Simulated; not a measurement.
# How long does r²SCAN take for BGeSi2H9?

BGeSi2H9 (SMILES B[SiH2][GeH2][SiH3]) has 13 atoms, and is taken here as neutral and with spin multiplicity 3, which need not be its ground state. A run at the r²SCAN-D4/def2-SVP level (127 basis functions) needed 2.8 s, on 2 threads of an Intel Xeon 6975P-C (Granite Rapids). Every run below took under ten seconds.

Neighbour distances include: Ge–Si 2.38 to 2.40 Å, B–Si 1.98 Å, Ge–H 1.54 Å, Si–H 1.49 Å. Single point with forces, run with an electronic-structure code. Settings: def2-TZVP (207 functions); unrestricted. PBEsol took 9.0 s on 4 threads of an Arm Neoverse V1. Result: energy −2682.68150 hartree, dipole 2.42 D.

Another geometry was used too. Neighbour distances include: Ge–Si 2.35 to 2.38 Å, B–Si 1.93 Å, Ge–H 1.52 Å, Si–H 1.46 to 1.48 Å. Single point, run with an electronic-structure code. Settings: def2-SVP (127 functions); unrestricted; no search from other starts. r²SCAN-D4 took 2.8 s on 2 threads of an Intel Xeon 6975P-C (Granite Rapids). Result: energy −2685.54081 hartree.

The r²SCAN-D4/def2-SVP run was launched with `dft run input.yaml --threads 2 --pin off --max-ram 5220MiB --events-out events.jsonl --progress --plain --runs-dir runs`.

Times are wall-clock times, each measured once on a shared host, where other jobs can slow it. The times of the program are those of a development build of December 2026. Unless noted, its times include a search for a lower state from other starts. Results belong to these settings; their convergence is not shown here.
